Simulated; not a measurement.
# What BLYP and CCSD(T) cost for BSiNH6O2

BSiNH6O2 (SMILES OBN[SiH2]O) has 11 atoms, and is taken here as neutral and with spin multiplicity 1. A run at the CCSD(T)/def2-TZVPP level (250 basis functions) finished in 87 s, on 4 threads of a virtual AMD Turin.

Neighbour distances include: Si–O 1.64 Å, Si–N 1.72 Å, B–O 1.36 Å, B–N 1.43 Å. Single points, run with an electronic-structure code. Each one ran with 4 threads of a virtual AMD Turin.

| Method | Basis | Energy (hartree) | Correlation energy (hartree) | HOMO–LUMO gap (eV) | Dipole (D) | Wall time | Notes |
| --- | --- | --- | --- | --- | --- | --- | --- |
| BLYP-D4 | def2-TZVPP (250 functions) | −523.38371 | – | 6.09 | – | 1.4 s |  |
| revPBE-D4 | def2-TZVPP (250 functions) | −523.30796 | – | 6.20 | – | 1.7 s |  |
| B97M-V | def2-TZVPP (250 functions) | −523.31142 | – | 6.85 | – | 5.5 s |  |
| r²SCAN-D4 | def2-TZVPP (250 functions) | −523.28420 | – | 7.00 | 3.18 | 2.5 s | also forces |
| HSE06-D4 | def2-TZVPP (250 functions) | −523.03210 | – | 7.70 | – | 2.3 s |  |
| PBE0-D4 | def2-TZVPP (250 functions) | −523.05060 | – | 8.48 | – | 2.4 s |  |
| ωB97X-V | def2-TZVPP (250 functions) | −523.30980 | – | 12.88 | – | 3.9 s |  |
| PBE-QIDH | def2-TZVPP (250 functions) | −522.93380 | – | – | – | 4.1 s | 9 frozen orbitals |
| MP2 | def2-QZVPP (478 functions) | −522.58276 | −0.98354 | – | – | 16 s | 9 frozen orbitals |
| RPA@PBE | def2-TZVPP (250 functions) | −522.98699 | −1.46991 | – | – | 3.5 s | 9 frozen orbitals |
| CCSD(T) | def2-TZVPP (250 functions) | −522.55711 | −0.97897 | – | – | 87 s | 9 frozen orbitals |

On like hardware and at like settings, PBE-QIDH/def2-TZVPP took about 2.9 times as long as BLYP-D4/def2-TZVPP, RPA@PBE/def2-TZVPP about 2.5 times and CCSD(T)/def2-TZVPP about 61 times. No ratio to BLYP-D4/def2-TZVPP is drawn for r²SCAN-D4/def2-TZVPP or MP2/def2-QZVPP, since the runs differ in settings.

Times are wall-clock times, each measured once on a shared host, where other jobs can slow it. The times of the program are those of a development build of December 2026. Unless noted, its times include a search for a lower state from other starts. The results hold for the settings shown, and need not be converged.
